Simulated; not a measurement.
# How long does RPA@PBE take for WBr5?

WBr5 has 6 atoms, and is taken here as neutral and with spin multiplicity 2. A run at the RPA@PBE/def2-TZVP level (280 basis functions) needed 39 s, on 4 threads of an Arm Neoverse V2, building on an earlier run. Every run below took under a minute.

Neighbour distances: W–Br 2.41 to 2.50 Å. Single points, computed with an electronic-structure code. Settings: unrestricted; no search from other starts; core potential; started from an earlier run. Hardware for each run: 4 threads of an Arm Neoverse V2.

| Method | Basis | Energy (hartree) | Correlation energy (hartree) | Wall time | Notes |
| --- | --- | --- | --- | --- | --- |
| PBE-D4 | def2-SVP (192 functions) | −12934.65913 | – | 15 s |  |
| r²SCAN-D4 | def2-SVP (192 functions) | −12936.53613 | – | 38 s |  |
| HSE06-D4 | def2-SVP (192 functions) | −12935.05480 | – | 23 s |  |
| LC-ωPBE | def2-SVP (192 functions) | −12934.71662 | – | 29 s |  |
| PBE0-D4 | def2-SVP (192 functions) | −12935.03130 | – | 24 s |  |
| RPA@PBE | def2-TZVP (280 functions) | −12931.10871 | −2.57207 | 39 s | 45 frozen orbitals |

No ratio to PBE-D4/def2-SVP is drawn for the higher levels, because of different settings or a start from an earlier run.

The RPA@PBE/def2-TZVP run was launched with `dft run in.yaml --threads 4 --pin off --events-out ev --progress --plain --max-ram 4787MiB`.

Times are wall-clock times, each measured once on a shared host, where other jobs can slow it. The program was a development build of December 2026, and later builds may differ in speed. Results belong to these settings; their convergence is not shown here.
